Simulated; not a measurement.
# CH8N3NbO at 2 levels of theory: results, times and hardware

CH8N3NbO has 14 atoms, and is taken here as neutral and with spin multiplicity 1. A run at the r²SCAN-D4/def2-SVP level (141 basis functions) finished in 4.5 s, on 2 threads of an Arm Neoverse V1. Every run below took under ten seconds.

Neighbour distances include: Nb–O 1.80 Å, Nb–N 1.77 to 1.96 Å, Nb–C 2.28 Å, N–O 1.38 Å. Single points, computed with an electronic-structure code. Hardware for each run: 2 threads of an Arm Neoverse V1.

| Method | Basis | Energy (hartree) | HOMO–LUMO gap (eV) | Wall time | Notes |
| --- | --- | --- | --- | --- | --- |
| r²SCAN-D4 | def2-SVP (141 functions) | −339.07716 | 4.79 | 4.5 s | no search from other starts; core potential |
| HF | STO-3G (60 functions) | −3993.20480 | – | 0.64 s |  |

No cost ratio is given, since the runs differ in settings.

The r²SCAN-D4/def2-SVP run was launched with `dft run input.yaml --threads 2 --pin off --max-ram 6090MiB --events-out events.jsonl --progress --plain --runs-dir runs`.

Times are wall-clock times, each measured once on a host shared with other jobs, which makes it rough. The program was a development build of December 2026, and later builds may differ in speed. Unless noted, its times include a search for a lower state from other starts. Results belong to these settings; their convergence is not shown here.
